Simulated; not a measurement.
# C2H7NOSi: results and run times by method

C2H7NOSi (SMILES CC(=O)[SiH2]N) has 12 atoms, and is taken here as neutral and with spin multiplicity 1. A run at the CCSD(T)/def2-TZVPP level (264 basis functions) took 2.6 min, on 4 threads of an Arm Neoverse V2. Every run below took under five minutes.

Neighbour distances include: Si–N 1.71 Å, Si–C 1.94 Å, C–O 1.21 Å, C–C 1.50 Å. Single points, run with an electronic-structure code. Each run used 4 threads of an Arm Neoverse V2.

| Method | Basis | Energy (hartree) | Correlation energy (hartree) | HOMO–LUMO gap (eV) | Dipole (D) | Wall time | Notes |
| --- | --- | --- | --- | --- | --- | --- | --- |
| PBE-D4 | def2-TZVPP (264 functions) | −499.60833 | – | 3.02 | 0.98 | 3.3 s | also forces |
| r²SCAN-D4 | def2-TZVPP (264 functions) | −499.86429 | – | 3.48 | 1.08 | 3.9 s | also forces |
| PBE0-D4 | def2-TZVPP (264 functions) | −499.64715 | – | 5.59 | – | 2.4 s |  |
| ωB97M-V | def2-TZVPP (264 functions) | −499.89856 | – | 10.16 | 1.16 | 9.5 s | also forces |
| ωB97X-V | def2-TZVPP (264 functions) | −499.89424 | – | 10.34 | – | 6.5 s |  |
| B2PLYP | def2-TZVPP (264 functions) | −499.72049 | – | – | – | 4.5 s | 9 frozen orbitals |
| MP2 | def2-QZVPP (508 functions) | −499.15544 | −0.96153 | – | – | 20 s | 9 frozen orbitals |
| CCSD(T) | def2-TZVPP (264 functions) | −499.15028 | −0.97563 | – | – | 2.6 min | 9 frozen orbitals |

With matching settings and hardware, r²SCAN-D4/def2-TZVPP took about 1.2 times as long as PBE-D4/def2-TZVPP, and ωB97M-V/def2-TZVPP about 2.9 times. No ratio to PBE-D4/def2-TZVPP is drawn for the other higher levels, since the runs differ in settings.

The CCSD(T)/def2-TZVPP run was launched with `dft run in.yaml --threads 4 --pin off --events-out ev --progress --plain --max-ram 10444MiB`.

Each time is the wall time of a single run on a shared host, where other jobs can slow it. The times of the program are those of a development build of December 2026. Unless noted, its times include a search for a lower state from other starts. Results belong to these settings; their convergence is not shown here.
